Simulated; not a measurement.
# How long does HSE06 take for Al32O48Cl2?

The system is a slab of composition Al32O48Cl2. A run at the HSE06-D3(BJ) level (82 atoms, 1×1×1 k mesh) took 7.1 s, on one NVIDIA H100 GPU and 4 threads of an AMD EPYC 7R13 (Zen 3). Every run below took under ten seconds.

Cell: 82 atoms, edges of 9.518, 9.518 and 23.672 Å, angles of 90°, 90° and 120°. Single points, computed with an electronic-structure code. Settings: a 1×1×1 k mesh; no spin polarisation. Each one ran with one NVIDIA H100 GPU and 4 threads of an AMD EPYC 7R13 (Zen 3).
- LDA (plane waves to 420 eV with PAW; also forces): 2.0 s; gap 0.54 eV, largest force 7.002 eV/Å
- PBE (plane waves to 420 eV with PAW; also forces): 3.5 s; gap 0.51 eV, largest force 6.441 eV/Å
- r²SCAN (plane waves to 500 eV with PAW; also forces): 3.7 s; gap 0.84 eV, largest force 7.241 eV/Å
- HSE06-D3(BJ) (plane waves to 420 eV with PAW): 7.1 s; gap 1.66 eV

No ratio to PBE is drawn for r²SCAN or HSE06-D3(BJ), since the runs differ in settings. The gap is 1.15 eV wider with HSE06-D3(BJ) than with PBE. The forces show that the atoms are well away from equilibrium.

Times are wall-clock times, each measured once on a host shared with other jobs, which makes it rough. Other jobs may have used the GPU too. The times of the program are those of a development build of December 2026. Gaps lie between the cell's highest filled and lowest empty level on the k mesh. The 1×1×1 mesh is coarse, and a denser one would cost more. The results hold for the settings shown, and need not be converged.
